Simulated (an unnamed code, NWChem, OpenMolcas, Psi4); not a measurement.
What PBE and CCSD(T) cost for C3H10Si

C3H10Si has 14 atoms, and is taken here with a charge of +1 and with spin multiplicity 2. A run at the CCSD(T)/cc-pVDZ level (110 basis functions) took 4.7 min in the unnamed code, on 1 thread of an Arm Neoverse V1.

Neighbour distances: Si–C 1.87 Å, Si–H 1.49 Å, C–H 1.09 Å. Single points, run with the unnamed code. Settings: cc-pVDZ (110 functions); unrestricted. Hardware for each run: 1 thread of an Arm Neoverse V1.

Method   Energy (hartree)  Correlation energy (hartree)  Wall time  Notes
PBE      −409.14299        –                             53 s
SVWN5    −407.13683        –                             24 s
r²SCAN   −409.37014        –                             2.5 min
HF       −408.01864        –                             31 s
B3LYP    −409.49314        –                             2.0 min
PBE0     −409.19498        –                             43 s
ωB97M-V  −409.34605        –                             12 min
B2PLYP   −409.17943        –                             4.8 min    8 frozen orbitals
MP2      −408.53653        −0.51789                      25 s       8 frozen orbitals
RPA@PBE  −408.93499        −0.97148                      1.7 min    8 frozen orbitals
CCSD(T)  −408.62440        −0.60576                      4.7 min    8 frozen orbitals

No ratio to PBE is drawn for the higher levels, because of different settings or searches for a lower state. MP2 gives 85 % of the correlation energy of CCSD(T).

The geometry is the same as above. Single points, computed with Psi4 1.11. Settings: cc-pVDZ (110 functions); unrestricted.

Method      Energy (hartree)  Correlation energy (hartree)  Notes
M06-L       −409.46019        –                             also forces
HF          −408.00025        –
TPSSh       −409.51143        –                             also forces
DSD-PBEP86  −408.87266        –                             8 frozen orbitals; density fitting for correlation
MP2         −408.52978        −0.52953                      8 frozen orbitals
MP3         −408.58424        −0.58399                      8 frozen orbitals

No ratio to M06-L is drawn for the higher levels, because of different hardware or settings or possibly different loads on the hosts.

The geometry is the same as above. Single points, computed with NWChem 7.3.0. Settings: cc-pVDZ (110 functions); unrestricted.

Method  Energy (hartree)  Correlation energy (hartree)  Notes
BHLYP   −409.36775        –
B2PLYP  −409.17038        –                             8 frozen orbitals
MP2     −408.52978        −0.52953                      8 frozen orbitals

No ratio to BHLYP is drawn for B2PLYP or MP2, because of different hardware or settings or possibly different loads on the hosts.

The geometry is the same as above. Single points, computed with OpenMolcas 26.06. Settings: cc-pVDZ (110 functions); unrestricted. Each one ran with 1 thread of an Arm Neoverse V1.

Method  Energy (hartree)
PBE     −409.14298
M06-L   −409.46019
HF      −408.01864
PBE0    −409.18504

The CCSD(T) run was launched with:
    dft run job.yaml --threads 1 --pin off --max-ram 3480MiB --events-out events.jsonl --progress --plain --runs-dir runs

Each time is the wall time of a single run on a shared host, where other jobs can slow it. The times of the unnamed code are those of a development build of December 2026. Unless noted, its times include a search for a lower state from other starts. Results belong to these settings; their convergence is not shown here.
